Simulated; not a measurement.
# How long does HSE06 take for InSi63C63?

The system is a supercell of composition InSi63C63. A run at the HSE06 level (127 atoms, 1×1×1 shifted k mesh) finished in 63 s, on one NVIDIA H100 GPU and 4 threads of an AMD EPYC 7R13 (Zen 3).

Cell: 127 atoms, edges of 12.388 Å, angles of 60°, 10.58 Å³ per atom. Single points with forces, computed with an electronic-structure code. Settings: a 1×1×1 shifted k mesh; spin-polarised; total moment held. Hardware for each run: one NVIDIA H100 GPU and 4 threads of an AMD EPYC 7R13 (Zen 3).

| Method | Basis | Gap (eV) | Largest force (eV/Å) | Net moment (μB) | Wall time |
| --- | --- | --- | --- | --- | --- |
| r²SCAN | PAW (an earlier set), 500 eV | 0.59 | 0.256 | 1.00 | 8.9 s |
| HSE06 | PAW (an earlier set), 420 eV | – | 0.265 | – | 63 s |

No cost ratio is given, since the runs differ in settings. At one k point in this cell, the results of HSE06 may be off.

Times are wall-clock times, each measured once on a host shared with other jobs, which makes it rough. Other jobs may have used the GPU too. The times of the program are those of a development build of December 2026. With spin, its times can include a search for a lower state. Gaps lie between the cell's highest filled and lowest empty level on the k mesh. The results hold for the settings shown, and need not be converged.
